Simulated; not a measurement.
# CH2MgNNa: results and run times by method

CH2MgNNa has 6 atoms, and is taken here as neutral and with spin multiplicity 1. A run at the r²SCAN-D4/def2-SVP level (71 basis functions) finished in 2.7 s, on 1 thread of an Arm Neoverse V2.

Neighbour distances include: Na–Mg 2.85 Å, Mg–C 2.26 Å, Na–N 2.14 Å, Na–C 2.86 Å. Single points, computed with an electronic-structure code. Each run used 1 thread of an Arm Neoverse V2.
- r²SCAN-D4 (def2-SVP, 71 functions; no search from other starts): 2.7 s; energy −456.01585 hartree
- HF (STO-3G, 30 functions): 0.14 s; energy −449.04711 hartree

No cost ratio is given, since the runs differ in settings.

The r²SCAN-D4/def2-SVP run was launched with `dft run input.yaml --threads 1 --pin off --max-ram 2610MiB --events-out events.jsonl --progress --plain --runs-dir runs`.

Times are wall-clock times, each measured once on a host shared with other jobs, which makes it rough. The program was a development build of December 2026, and later builds may differ in speed. Unless noted, its times include a search for a lower state from other starts. Results belong to these settings; their convergence is not shown here.
